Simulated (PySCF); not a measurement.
# Timings for C7H13NO: BHandHLYP and PBE0

C7H13NO (SMILES CCCN=C1CCOC1) has 22 atoms, and is taken here as neutral and with spin multiplicity 1. An NMR calculation at the PBE0/6-31G* level (152 basis functions) took 22 s in PySCF, on 1 thread of an Arm Neoverse V1. Every run below took under a minute.

Neighbour distances: C–O 1.41 Å, C–N 1.25 to 1.44 Å, C–C 1.51 to 1.53 Å, C–H 1.09 to 1.10 Å. NMR calculations, computed with PySCF 2.14.0 (with in-house routines). Settings: 6-31G* (152 functions); density fitting. Each one ran with 1 thread of an Arm Neoverse V1.
- BHandHLYP: 21 s; mean C shielding 135.2 ppm, mean H shielding 29.95 ppm, HOMO–LUMO gap 9.45 eV
- PBE0: 22 s; mean C shielding 134.4 ppm, mean H shielding 29.70 ppm, HOMO–LUMO gap 6.82 eV

Each time is the wall time of a single run on a shared host, where other jobs can slow it. The results hold for the settings shown, and need not be converged.
